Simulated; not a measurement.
CH3BS at 2 levels of theory: results, times and hardware

CH3BS (SMILES BC=S) has 6 atoms, and is taken here as neutral and with spin multiplicity 1. A geometry optimisation at the B3LYP/6-31G level (37 basis functions) finished in 17 s, on 1 thread of an Arm Neoverse V2.

Neighbour distances at the start: C–S 1.41 Å, B–C 1.53 Å, C–H 1.10 Å, B–H 1.13 to 1.25 Å. Geometry optimisations, run with an electronic-structure code.

Method  Basis                    Energy (hartree)  Dipole (D)  Wall time  Hardware                                       Notes
PBE     def2-SVP (61 functions)  −462.45627        1.75        11 s       1 thread, Intel Xeon 6975P-C (Granite Rapids)  no search from other starts
B3LYP   6-31G (37 functions)     −462.86117        2.05        17 s       1 thread, Arm Neoverse V2

No cost ratio is given, since the runs differ in hardware and settings.

The B3LYP/6-31G run was launched with:
    dft run input.yaml --threads 1 --pin off --max-ram 2048MiB --backend cpu --events-out ev --progress --plain --runs-dir out

Each time is the wall time of a single run on a host shared with other jobs, which makes it rough. The times of the program are those of a development build of December 2026. Unless noted, its times include a search for a lower state from other starts. Results belong to these settings; their convergence is not shown here.
